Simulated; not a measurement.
# What PBE and PBE0 cost for C3H4Cd

C3H4Cd has 8 atoms, and is taken here with a charge of +1 and with spin multiplicity 2. A run at the PBE0-D4/def2-TZVP level (157 basis functions) finished in 13 s, on 4 threads of an AMD EPYC 7B13 (Zen 3), building on an earlier run. Every run below took under a minute.

Neighbour distances: Cd–C 2.05 to 2.10 Å, C–C 1.22 Å, C–H 1.08 to 1.10 Å. Single points, computed with an electronic-structure code. Settings: def2-TZVP (157 functions); unrestricted; no search from other starts; core potential; started from an earlier run. Each one ran with 4 threads of an AMD EPYC 7B13 (Zen 3).

| Method | Energy (hartree) | Wall time |
| --- | --- | --- |
| PBE-D4 | −283.95106 | 15 s |
| r²SCAN-D4 | −284.08665 | 29 s |
| PBE0-D4 | −283.94220 | 13 s |

No ratio to PBE-D4 is drawn for r²SCAN-D4 or PBE0-D4, because of a start from an earlier run.

The PBE0-D4 run was launched with `dft run in.yaml --threads 4 --pin off --events-out ev --progress --plain --max-ram 3916MiB`.

Each time is the wall time of a single run on a host shared with other jobs, which makes it rough. The program was a development build of December 2026, and later builds may differ in speed. The results hold for the settings shown, and need not be converged.
